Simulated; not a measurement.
# What LC-ωPBE and r²SCAN50 cost for C6H10O2

C6H10O2 has 18 atoms, and is taken here with a charge of −1 and with spin multiplicity 2. A run at the r²SCAN50-D4/def2-TZVPP level (388 basis functions) needed 26 s, on one NVIDIA H100 GPU and 2 threads of an AMD EPYC 7R13 (Zen 3). Every run below took under five minutes.

Neighbour distances: C–O 1.20 to 1.21 Å, C–C 1.50 to 1.52 Å, C–H 1.09 to 1.10 Å. Single point, run with an electronic-structure code. Settings: def2-TZVPP (388 functions); unrestricted. r²SCAN50-D4 took 26 s on one NVIDIA H100 GPU and 2 threads of an AMD EPYC 7R13 (Zen 3). Result: energy −384.93607 hartree.

Another geometry was used too. Neighbour distances: C–O 1.17 Å, C–C 1.44 to 1.60 Å, C–H 0.83 to 1.26 Å. No bond of normal length joins C6H9O2 and H, which come within 1.35 Å. The geometry need not be a minimum. Single point with forces, computed with an electronic-structure code. Settings: def2-mTZVPP (212 functions); unrestricted. LC-ωPBE took 86 s on 2 threads of an AMD EPYC 7R13 (Zen 3). Result: energy −384.76195 hartree.

The r²SCAN50-D4/def2-TZVPP run was launched with `dft run in.yaml --threads 2 --pin off --events-out ev --progress --plain --max-ram 32768MiB --backend cuda --devices 0, --max-vram 18GiB`.

Times are wall-clock times, each measured once on a shared host, where other jobs can slow it. Other jobs may have used the GPU too. The times of the program are those of a development build of December 2026. Unless noted, its times include a search for a lower state from other starts. The results hold for the settings shown, and need not be converged.
